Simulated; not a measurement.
Timings for TaAsO4: PBEsol and r²SCAN

The system is a crystal of composition TaAsO4. A relaxation of cell and atoms at the r²SCAN+rVV10 level (6 atoms, 4×8×4 k mesh) took 2.2 min, on 2 threads of an Arm Neoverse V1. Every run below took under ten minutes.

Starting cell: 6 atoms, space group P2/m, edges of 5.198, 3.105 and 5.514 Å, angles of 90°, 90.1° and 90°, 14.83 Å³ per atom. Relaxation of cell and atoms, computed with an electronic-structure code. Settings: plane waves to 500 eV with PAW; a 4×8×4 k mesh; no spin polarisation. r²SCAN+rVV10 took 2.2 min on 2 threads of an Arm Neoverse V1. Result: relaxed volume 12.96 Å³/atom, gap 1.72 eV.

Starting cell: 6 atoms, space group P1, edges of 5.167, 3.085 and 5.614 Å, angles of 90.1°, 90.4° and 91°, 14.91 Å³ per atom. Relaxation of cell and atoms, computed with an electronic-structure code. Further output: fields on a grid. Settings: plane waves to 420 eV with PAW; a 4×6×4 k mesh; no spin polarisation. PBEsol took 6.2 min on 2 threads of an Arm Neoverse V1. Result: relaxed volume 15.67 Å³/atom, gap 2.63 eV.

The r²SCAN+rVV10 run was launched with:
    dft run input.yaml --threads 2 --pin off --max-ram 2211MiB --backend cpu --events-out ev --progress --plain --runs-dir out

Each time is the wall time of a single run on a shared host, where other jobs can slow it. The program was a development build of December 2026, and later builds may differ in speed. Gaps are read on the k mesh, which can miss the band edges. The results hold for the settings shown, and need not be converged.
